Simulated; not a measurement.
# What HF and r²SCAN cost for AlGeH5O2

AlGeH5O2 has 9 atoms, and is taken here as neutral and with spin multiplicity 1. A run at the r²SCAN-D4/def2-SVP level (103 basis functions) finished in 1.5 s, on 2 threads of an Intel Xeon at 2.7 GHz. Every run below took under ten seconds.

Neighbour distances: Ge–O 1.62 to 2.29 Å, Al–O 1.82 Å, Al–H 1.56 to 1.63 Å, O–H 0.96 to 0.98 Å. Single points, run with an electronic-structure code. Hardware for each run: 2 threads of an Intel Xeon at 2.7 GHz.

| Method | Basis | Energy (hartree) | Wall time | Notes |
| --- | --- | --- | --- | --- |
| r²SCAN-D4 | def2-SVP (103 functions) | −2472.34734 | 1.5 s | no search from other starts |
| HF | STO-3G (42 functions) | −2441.33209 | 0.26 s |  |

No cost ratio is given, since the runs differ in settings.

The r²SCAN-D4/def2-SVP run was launched with `dft run input.yaml --threads 2 --pin off --max-ram 4350MiB --events-out events.jsonl --progress --plain --runs-dir runs`.

Times are wall-clock times, each measured once on a host shared with other jobs, which makes it rough. The times of the program are those of a development build of December 2026. Unless noted, its times include a search for a lower state from other starts. The results hold for the settings shown, and need not be converged.
